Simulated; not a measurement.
# What PBE and MP2 cost for C9H20BrN

C9H20BrN (SMILES CCCC[N+]1(C)CCCC1.[Br-]) has 31 atoms, and is taken here as neutral and with spin multiplicity 1. A run at the MP2/def2-SVP level (272 basis functions) took 13 s, on 4 threads of an Arm Neoverse V1, building on an earlier run. Every run below took under a minute.

Neighbour distances: C–N 1.51 to 1.53 Å, C–C 1.52 to 1.56 Å, C–H 1.10 to 1.12 Å. No bond of normal length joins C9H20N and Br, which come within 2.40 Å. Single points, run with an electronic-structure code. Settings: no search from other starts. Each run used 4 threads of an Arm Neoverse V1.

| Method | Basis | Energy (hartree) | Correlation energy (hartree) | HOMO–LUMO gap (eV) | Dipole (D) | Wall time | Notes |
| --- | --- | --- | --- | --- | --- | --- | --- |
| PBE-D4 | def2-SVP (272 functions) | −2982.35669 | – | 3.31 | – | 7.0 s | started from an earlier run |
| r²SCAN-D4 | def2-TZVP (478 functions) | −3008.67281 | – | – | 12.00 | 32 s | scalar-relativistic; also forces |
| PBE0-D4 | def2-SVP (272 functions) | −2982.52528 | – | 5.36 | – | 13 s | started from an earlier run |
| MP2 | def2-SVP (272 functions) | −2980.39882 | −1.70651 | – | – | 13 s | 19 frozen orbitals; started from an earlier run |

No ratio to PBE-D4/def2-SVP is drawn for r²SCAN-D4/def2-TZVP, PBE0-D4/def2-SVP or MP2/def2-SVP, because of different settings or a start from an earlier run.

The MP2/def2-SVP run was launched with `dft run in.yaml --threads 4 --pin off --events-out ev --progress --plain --max-ram 6963MiB`.

Each time is the wall time of a single run on a shared host, where other jobs can slow it. The program was a development build of December 2026, and later builds may differ in speed. Results belong to these settings; their convergence is not shown here.
